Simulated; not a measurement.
Timings for C5H7B2N: r²SCAN, CCSD(T) and more

C5H7B2N (SMILES Bc1cccnc1B) has 15 atoms, and is taken here as neutral and with spin multiplicity 1. A run at the CCSD(T)/def2-SVP level (147 basis functions) took 98 s, on 2 threads of an Intel Xeon at 2.5 GHz (Skylake/Cascade Lake). Every run below took under five minutes.

Neighbour distances include: C–N 1.34 to 1.36 Å, C–C 1.40 to 1.44 Å, B–C 1.56 to 1.57 Å, C–H 1.10 to 1.11 Å. Single points, run with an electronic-structure code. Hardware for each run: 2 threads of an Intel Xeon at 2.5 GHz (Skylake/Cascade Lake).

Method   Basis                       Energy (hartree)  Correlation energy (hartree)  Wall time  Notes
MP2      def2-TZVPP (346 functions)  −298.46377        −1.17008                      51 s       8 frozen orbitals
CCSD(T)  def2-SVP (147 functions)    −298.03261        −1.06290                      98 s       8 frozen orbitals

No cost ratio is given, since the runs differ in settings.

Another geometry was used too. Neighbour distances include: C–N 1.31 to 1.34 Å, C–C 1.38 to 1.42 Å, B–C 1.55 to 1.56 Å, C–H 1.08 Å. Single point, computed with an electronic-structure code. Settings: def2-SVP (147 functions); no search from other starts. r²SCAN-D4 took 7.2 s on 2 threads of an Intel Xeon at 2.5 GHz (Skylake/Cascade Lake). Result: energy −298.73134 hartree, HOMO–LUMO gap 2.54 eV.

The CCSD(T)/def2-SVP run was launched with:
    dft run input.yaml --threads 2 --pin off --max-ram 5220MiB --events-out events.jsonl --progress --plain --runs-dir runs

Times are wall-clock times, each measured once on a shared host, where other jobs can slow it. The times of the program are those of a development build of December 2026. Unless noted, its times include a search for a lower state from other starts. The results hold for the settings shown, and need not be converged.
